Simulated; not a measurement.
# The cost of calculations on BH4SeF

BH4SeF has 7 atoms, and is taken here as neutral and with spin multiplicity 1. A run at the CCSD(T)/def2-TZVPP level (166 basis functions) finished in 42 s, on 2 threads of an Arm Neoverse V2.

Neighbour distances: B–Se 1.91 Å, Se–H 1.47 Å, F–H 0.93 Å, B–H 1.19 Å. No bond of normal length joins BH3Se and HF, which come within 2.46 Å. The geometry need not be a minimum. Single points, computed with an electronic-structure code. Each one ran with 2 threads of an Arm Neoverse V2.

| Method | Basis | Energy (hartree) | Correlation energy (hartree) | HOMO–LUMO gap (eV) | Wall time | Notes |
| --- | --- | --- | --- | --- | --- | --- |
| LDA | def2-TZVPP (166 functions) | −2524.32458 | – | – | 0.75 s |  |
| PBE-D4 | def2-TZVPP (166 functions) | −2528.20796 | – | – | 1.2 s |  |
| B97M-V | def2-TZVPP (166 functions) | −2528.24439 | – | – | 6.5 s |  |
| r²SCAN-D4 | def2-TZVPP (166 functions) | −2528.63785 | – | – | 2.7 s |  |
| HF | STO-3G (32 functions) | −2498.24699 | – | – | 0.10 s |  |
| B3LYP-D4 | def2-TZVPP (166 functions) | −2528.76527 | – | – | 1.9 s |  |
| PBE0-D4 | def2-TZVPP (166 functions) | −2528.29424 | – | 6.65 | 1.9 s |  |
| ωB97M-V | def2-TZVPP (166 functions) | −2528.52328 | – | – | 6.0 s |  |
| PBE-QIDH | def2-TZVPP (166 functions) | −2527.96109 | – | – | 3.5 s | 11 frozen orbitals |
| MP2 | def2-QZVPP (323 functions) | −2527.40337 | −0.99392 | – | 13 s | 11 frozen orbitals |
| RPA@PBE | def2-TZVPP (166 functions) | −2527.36163 | −1.04495 | – | 3.0 s | 11 frozen orbitals |
| CCSD(T) | def2-TZVPP (166 functions) | −2527.06004 | −0.70377 | – | 42 s | 11 frozen orbitals |

On like hardware and at like settings, PBE-QIDH/def2-TZVPP took about 2.8 times as long as PBE-D4/def2-TZVPP, RPA@PBE/def2-TZVPP about 2.4 times and CCSD(T)/def2-TZVPP about 34 times. No ratio to PBE-D4/def2-TZVPP is drawn for MP2/def2-QZVPP, since the runs differ in settings.

The CCSD(T)/def2-TZVPP run was launched with `dft run in.yaml --threads 2 --pin off --events-out ev --progress --plain --max-ram 4352MiB`.

Times are wall-clock times, each measured once on a host shared with other jobs, which makes it rough. The program was a development build of December 2026, and later builds may differ in speed. Unless noted, its times include a search for a lower state from other starts. The results hold for the settings shown, and need not be converged.
